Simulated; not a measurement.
# The cost of calculations on Ta2B2

Ta2B2 has 4 atoms, and is taken here with a charge of +1 and with spin multiplicity 2. A run at the PBE0-D4/def2-TZVP level (142 basis functions) needed 20 s, on 4 threads of an Arm Neoverse V2, building on an earlier run.

Neighbour distances: Ta–Ta 2.52 Å, Ta–B 2.04 Å. Single points, computed with an electronic-structure code. Settings: def2-TZVP (142 functions); unrestricted; no search from other starts; core potential; started from an earlier run. Each run used 4 threads of an Arm Neoverse V2.
- PBE-D4: 8.0 s; energy −163.27351 hartree
- r²SCAN-D4: 38 s; energy −163.28239 hartree
- PBE0-D4: 20 s; energy −163.16172 hartree

No ratio to PBE-D4 is drawn for r²SCAN-D4 or PBE0-D4, because of a start from an earlier run. ⟨S²⟩ of the unrestricted determinant reaches 0.91, against 0.75 for a pure spin state.

The PBE0-D4 run was launched with `dft run in.yaml --threads 4 --pin off --events-out ev --progress --plain --max-ram 3916MiB`.

Times are wall-clock times, each measured once on a shared host, where other jobs can slow it. The program was a development build of December 2026, and later builds may differ in speed. Results belong to these settings; their convergence is not shown here.
